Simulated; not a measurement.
# How long does r²SCAN take for C2H4Si?

C2H4Si (SMILES [CH2][Si+]=C) has 7 atoms, and is taken here with a charge of +1 and with spin multiplicity 2. A run at the r²SCAN-D4/def2-SVP level (66 basis functions) took 5.1 s, on 1 thread of an AMD EPYC (Zen 3). Every run below took under ten seconds.

Neighbour distances: Si–C 1.77 Å, C–H 1.09 Å. Single points, run with an electronic-structure code. Settings: unrestricted. Each run used 1 thread of an AMD EPYC (Zen 3).
- r²SCAN-D4 (def2-SVP, 66 functions; no search from other starts): 5.1 s; energy −367.44816 hartree
- HF (STO-3G, 23 functions): 1.0 s; energy −362.40306 hartree

No cost ratio is given, since the runs differ in settings. ⟨S²⟩ of the unrestricted determinant reaches 1.30, against 0.75 for a pure spin state.

The r²SCAN-D4/def2-SVP run was launched with `dft run input.yaml --threads 1 --pin off --max-ram 2610MiB --events-out events.jsonl --progress --plain --runs-dir runs`.

Times are wall-clock times, each measured once on a host shared with other jobs, which makes it rough. The program was a development build of December 2026, and later builds may differ in speed. Unless noted, its times include a search for a lower state from other starts. Results belong to these settings; their convergence is not shown here.
